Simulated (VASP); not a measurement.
# The cost of calculations on CdZnTe2

The system is an interface cell of composition CdZnTe2. A run at the HSE06 level (4 atoms, 4×4×2 k mesh) took 20 min in VASP, with 1 MPI rank on an Intel Xeon.

Cell: 4 atoms, edges of 4.289, 4.289 and 6.548 Å, angles of 90°. Single points with forces and stress, run with VASP 6.6.1. Settings: plane waves to 400 eV with PAW (Cd, Te, Zn); no spin polarisation.
- PBEsol (6×6×4 mesh): 73 s with 1 MPI rank on an AMD EPYC (Zen 3); gap 0.82 eV, largest force 0.010 eV/Å
- HSE06 (4×4×2 mesh; also fields on a grid): 20 min with 1 MPI rank on an Intel Xeon; gap 1.76 eV, largest force 0.016 eV/Å

No ratio is drawn from the two times, since the runs differ in hardware and settings. The time of HSE06 includes a first step with PBE, which took 14 s.

Each step of the HSE06 run was launched with `mpirun -np 1 vasp_std > vasp.out`.

Times are wall-clock times, each measured once on a shared host, where other jobs can slow it. Gaps lie between the cell's highest filled and lowest empty level on the k mesh. The results hold for the settings shown, and need not be converged.
